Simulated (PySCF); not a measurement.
# Timings for DyNH6O3: r²SCAN and ωB97X

DyNH6O3 has 11 atoms, and is taken here with a charge of +1 and with spin multiplicity 1. A run at the ωB97X level (116 basis functions) finished in 10 s in PySCF, on 2 threads of an Arm Neoverse V2, building on an earlier run. Every run below took under a minute.

Neighbour distances: Dy–O 1.94 Å, Dy–N 2.38 Å, O–H 0.96 Å, N–H 1.03 Å. Single points with forces, computed with PySCF 2.14.0. Settings: Dy lcecp-2-SVP with ECP54, O def2-SVP, H def2-SVP, N def2-SVP (116 functions); density fitting; 8 f electrons in the core, outside the multiplicity; started from an earlier run. Hardware for each run: 2 threads of an Arm Neoverse V2.

| Method | Energy (hartree) | HOMO–LUMO gap (eV) | Wall time |
| --- | --- | --- | --- |
| r²SCAN | −327.73587 | 6.62 | 12 s |
| ωB97X | −327.78019 | 12.89 | 10 s |

No cost ratio is given, because of a start from an earlier run.

The ωB97X run was launched with `OMP_NUM_THREADS=2 python run.py`.

Each time is the wall time of a single run on a host shared with other jobs, which makes it rough. Results belong to these settings; their convergence is not shown here.
